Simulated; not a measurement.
C6H12O3 at 10 levels of theory: results, times and hardware

C6H12O3 has 21 atoms, and is taken here with a charge of −1 and with spin multiplicity 2. A run at the RPA@PBE/def2-SVP level (186 basis functions) finished in 7.8 s, on 8 threads of an Intel Xeon Platinum 8259CL (Cascade Lake).

Neighbour distances: C–O 1.27 to 1.53 Å, C–C 1.52 to 1.53 Å, C–H 1.10 to 1.13 Å. Single points, run with an electronic-structure code. Settings: def2-SVP (186 functions); unrestricted. Each one ran with 8 threads of an Intel Xeon Platinum 8259CL (Cascade Lake).

Method   Energy (hartree)  Correlation energy (hartree)  Wall time  Notes
PBE      −460.58085        –                             3.3 s
SVWN5    −457.34307        –                             2.6 s
r²SCAN   −460.87781        –                             4.5 s
HF       −458.35489        –                             2.2 s
B3LYP    −461.13889        –                             4.2 s
PBE0-D4  −460.62893        –                             3.6 s
ωB97M-V  −460.92992        –                             9.6 s
B2PLYP   −460.65360        –                             4.8 s      9 frozen orbitals
MP2      −459.74555        −1.39066                      2.9 s      9 frozen orbitals
RPA@PBE  −460.49333        −2.23225                      7.8 s      9 frozen orbitals

No ratio to PBE is drawn for the higher levels, because of searches for a lower state.

The RPA@PBE run was launched with:
    dft run job.yaml --threads 8 --pin off --max-ram 17400MiB --events-out events.jsonl --progress --plain --runs-dir runs

Times are wall-clock times, each measured once on a host shared with other jobs, which makes it rough. The times of the program are those of a development build of December 2026. Unless noted, its times include a search for a lower state from other starts. Results belong to these settings; their convergence is not shown here.
